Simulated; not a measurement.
The cost of calculations on GaBSiHF

GaBSiHF has 5 atoms, and is taken here as neutral and with spin multiplicity 1. A run at the CCSD(T)/def2-TZVP level (153 basis functions) needed 37 s, on 1 thread of an Intel Xeon Platinum 8375C (Ice Lake).

Neighbour distances include: Ga–Si 2.67 Å, B–Si 1.84 Å, B–F 1.31 Å, Si–H 1.70 Å. Single points, computed with an electronic-structure code. Each run used 1 thread of an Intel Xeon Platinum 8375C (Ice Lake).

Method   Basis                       Energy (hartree)  Correlation energy (hartree)  HOMO–LUMO gap (eV)  Dipole (D)  Wall time  Notes
PBE0     def2-TZVPD (183 functions)  −2339.18484       –                             3.27                1.44        6.9 s      also forces
CCSD(T)  def2-TZVP (153 functions)   −2337.62470       −0.70719                      –                   –           37 s       16 frozen orbitals

No ratio is drawn from the two times, since the runs differ in settings.

The CCSD(T)/def2-TZVP run was launched with:
    dft run input.yaml --threads 1 --pin off --max-ram 2610MiB --events-out events.jsonl --progress --plain --runs-dir runs

Times are wall-clock times, each measured once on a host shared with other jobs, which makes it rough. The times of the program are those of a development build of December 2026. Unless noted, its times include a search for a lower state from other starts. The results hold for the settings shown, and need not be converged.
